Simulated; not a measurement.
# The cost of calculations on B2SiH6O

B2SiH6O (SMILES OBB[SiH3]) has 10 atoms, and is taken here as neutral and with spin multiplicity 3, which need not be its ground state. A run at the B2PLYP/ANO-RCC-VTZP level (208 basis functions) needed 59 s, on 2 threads of an Arm Neoverse V1.

Neighbour distances include: B–Si 1.96 Å, B–O 1.37 Å, B–B 1.70 Å, Si–H 1.48 to 1.57 Å. The geometry need not be a minimum. Single point with forces, run with an electronic-structure code. Settings: aug-cc-pVDZ (150 functions); restricted open-shell. r²SCANh took 26 s on 2 threads of an Arm Neoverse V1. Result: energy −417.80242 hartree, dipole 2.62 D.

Another geometry was used too. Neighbour distances include: B–Si 2.00 Å, B–O 1.35 Å, B–B 1.64 Å, Si–H 1.44 to 1.57 Å. The geometry need not be a minimum. Single point with forces, run with an electronic-structure code. Settings: ANO-RCC-VTZP (208 functions); unrestricted. B2PLYP (8 frozen orbitals) took 59 s on 2 threads of an Arm Neoverse V1. Result: energy −418.40829 hartree.

The B2PLYP/ANO-RCC-VTZP run was launched with `dft run in.yaml --threads 2 --pin off --events-out ev --progress --plain --max-ram 4352MiB`.

Each time is the wall time of a single run on a host shared with other jobs, which makes it rough. The times of the program are those of a development build of December 2026. Unless noted, its times include a search for a lower state from other starts. The results hold for the settings shown, and need not be converged.
